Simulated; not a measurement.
How long does CCSD(T) take for C2H3FN2?

C2H3FN2 (SMILES C=CF.N#N) has 8 atoms, and is taken here as neutral and with spin multiplicity 1. A run at the CCSD(T)/def2-SVPD level (127 basis functions) needed 44 s, on 1 thread of an Intel Xeon at 2.5 GHz (Skylake/Cascade Lake). Every run below took under a minute.

Neighbour distances: C–F 1.34 Å, N–N 1.10 Å, C–C 1.31 Å, C–H 1.07 to 1.08 Å. No bond of normal length joins N2 and C2H3F, which come within 2.50 Å. Single points, run with an electronic-structure code. Settings: def2-SVPD (127 functions). Each run used 1 thread of an Intel Xeon at 2.5 GHz (Skylake/Cascade Lake).

Method     Energy (hartree)  Correlation energy (hartree)  Wall time  Notes
PBE-D4     −286.83204        –                             5.1 s
revPBE     −287.07063        –                             4.5 s
r²SCAN-D4  −286.98771        –                             8.4 s
B3LYP      −287.14987        –                             4.8 s
PBE0-D4    −286.83124        –                             3.3 s
ωB97X-V    −287.05618        –                             15 s
MP2        −286.40529        −0.79260                      6.6 s      5 frozen orbitals
CCSD(T)    −286.46175        −0.84907                      44 s       5 frozen orbitals

At the same numerical settings on the same kind of machine, r²SCAN-D4 took about 1.6 times as long as PBE-D4, B3LYP about as long and MP2 about 1.3 times. No ratio to PBE-D4 is drawn for PBE0-D4 or CCSD(T), since the runs differ in settings. MP2 gives 93 % of the correlation energy of CCSD(T).

The CCSD(T) run was launched with:
    dft run molecule.yaml --threads 1 --pin off --max-ram 2610MiB --events-out events.jsonl --progress --plain --runs-dir runs

Each time is the wall time of a single run on a host shared with other jobs, which makes it rough. The program was a development build of December 2026, and later builds may differ in speed. Unless noted, its times include a search for a lower state from other starts. Results belong to these settings; their convergence is not shown here.
